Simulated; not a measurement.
# What r²SCAN and CCSD(T) cost for Si3N2H10O

Si3N2H10O (SMILES N[SiH2]N([SiH3])[SiH2]O) has 16 atoms, and is taken here as neutral and with spin multiplicity 1. A run at the CCSD(T)/def2-SVP level (146 basis functions) finished in 21 s, on 4 threads of an Arm Neoverse V1.

Neighbour distances include: Si–O 1.67 Å, Si–N 1.75 to 1.78 Å, Si–H 1.50 to 1.51 Å, O–H 1.00 Å. Single points, computed with an electronic-structure code. Each one ran with 4 threads of an Arm Neoverse V1.

| Method | Basis | Energy (hartree) | Correlation energy (hartree) | Wall time | Notes |
| --- | --- | --- | --- | --- | --- |
| MP2 | def2-TZVPP (359 functions) | −1057.71013 | −1.04943 | 9.3 s | 18 frozen orbitals |
| CCSD(T) | def2-SVP (146 functions) | −1057.03568 | −0.92510 | 21 s | 18 frozen orbitals |

No cost ratio is given, since the runs differ in settings.

Another geometry was used too. Neighbour distances include: Si–O 1.62 Å, Si–N 1.72 to 1.75 Å, Si–H 1.46 to 1.47 Å, O–H 0.95 Å. Single point, computed with an electronic-structure code. Settings: def2-SVP (146 functions); no search from other starts. r²SCAN-D4 took 2.1 s on 4 threads of an Arm Neoverse V1. Result: energy −1058.74942 hartree.

The CCSD(T)/def2-SVP run was launched with `dft run input.yaml --threads 4 --pin off --max-ram 7830MiB --events-out events.jsonl --progress --plain --runs-dir runs`.

Times are wall-clock times, each measured once on a shared host, where other jobs can slow it. The times of the program are those of a development build of December 2026. Unless noted, its times include a search for a lower state from other starts. Results belong to these settings; their convergence is not shown here.
